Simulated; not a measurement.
The cost of calculations on AlH5SO3

AlH5SO3 has 10 atoms, and is taken here as neutral and with spin multiplicity 1. A run at the CCSD(T)/def2-TZVPP level (247 basis functions) finished in 2.8 min, on 4 threads of an Arm Neoverse V1. Every run below took under five minutes.

Neighbour distances: Al–S 2.22 Å, Al–O 1.70 to 1.97 Å, S–H 1.34 Å, O–H 0.95 to 0.97 Å. The geometry need not be a minimum. Single points, run with an electronic-structure code. Each run used 4 threads of an Arm Neoverse V1.

Method     Basis                       Energy (hartree)  Correlation energy (hartree)  HOMO–LUMO gap (eV)  Wall time  Notes
LDA        def2-TZVPP (247 functions)  −865.57364        –                             –                   1.3 s
PBE-D4     def2-TZVPP (247 functions)  −869.08355        –                             –                   2.0 s
B97M-V     def2-TZVPP (247 functions)  −869.39950        –                             –                   8.0 s
r²SCAN-D4  def2-TZVPP (247 functions)  −869.47223        –                             –                   4.5 s
HF         STO-3G (38 functions)       −856.73061        –                             –                   0.15 s
B3LYP-D4   def2-TZVPP (247 functions)  −869.68624        –                             –                   2.7 s
PBE0-D4    def2-TZVPP (247 functions)  −869.14035        –                             6.85                3.3 s
ωB97M-V    def2-TZVPP (247 functions)  −869.52513        –                             –                   9.5 s
PBE-QIDH   def2-TZVPP (247 functions)  −868.93968        –                             –                   5.5 s      13 frozen orbitals
MP2        def2-QZVPP (461 functions)  −868.39696        −1.08595                      –                   20 s       13 frozen orbitals
RPA@PBE    def2-TZVPP (247 functions)  −868.78742        −1.56544                      –                   6.5 s      13 frozen orbitals
CCSD(T)    def2-TZVPP (247 functions)  −868.34837        −1.06733                      –                   2.8 min    13 frozen orbitals

At the same numerical settings on the same kind of machine, PBE-QIDH/def2-TZVPP took about 2.8 times as long as PBE-D4/def2-TZVPP, RPA@PBE/def2-TZVPP about 3.3 times and CCSD(T)/def2-TZVPP about 83 times. No ratio to PBE-D4/def2-TZVPP is drawn for MP2/def2-QZVPP, since the runs differ in settings.

The CCSD(T)/def2-TZVPP run was launched with:
    dft run in.yaml --threads 4 --pin off --events-out ev --progress --plain --max-ram 9574MiB

Times are wall-clock times, each measured once on a shared host, where other jobs can slow it. The times of the program are those of a development build of December 2026. Unless noted, its times include a search for a lower state from other starts. Results belong to these settings; their convergence is not shown here.
